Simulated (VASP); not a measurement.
# Timings for RbLa2MoSe4: PBE and r²SCAN

The system is a supercell of composition RbLa2MoSe4. A run at the r²SCAN level (8 atoms, 3×4×3 shifted k mesh) finished in 23 min in VASP, with 1 MPI rank on an Intel Xeon.

Cell: 8 atoms, edges of 7.286, 4.261 and 8.029 Å, angles of 89.4°, 73.9° and 89.6°, 29.93 Å³ per atom. Single point with forces, stress and fields on a grid, run with VASP 6.6.1. Settings: plane waves to 520 eV with PAW (La, Mo_sv, Rb_sv, Se); a 2×4×2 k mesh; no spin polarisation. PBE took 3.6 min with 1 MPI rank on an Intel Xeon 6975P-C (Granite Rapids). Result: no gap, pressure 2.1 GPa, largest force 2.550 eV/Å.

The forces show that the atoms are well away from equilibrium. A busy host probably lengthened the run of PBE.

Cell: 8 atoms, edges of 7.286, 4.261 and 8.029 Å, angles of 89.4°, 73.9° and 89.6°, 29.93 Å³ per atom. Its atoms' positions may differ from those above. Single point with forces, stress and populations, computed with VASP 6.6.1. Settings: plane waves to 440 eV with PAW (La, Mo_sv, Rb_sv, Se); a 3×4×3 shifted k mesh; spin-polarised. r²SCAN took 23 min with 1 MPI rank on an Intel Xeon. Result: gap 0.75 eV, pressure 4.6 GPa, largest force 2.970 eV/Å, net moment 5.00 μB.

The forces show that the atoms are well away from equilibrium. The time of r²SCAN includes a first step with PBE, which took 6.2 min.

Each step of the r²SCAN run was launched with `mpirun -np 1 vasp_std > vasp.out`.

Each time is the wall time of a single run on a host shared with other jobs, which makes it rough. Gaps lie between the cell's highest filled and lowest empty level on the k mesh. Results belong to these settings; their convergence is not shown here.
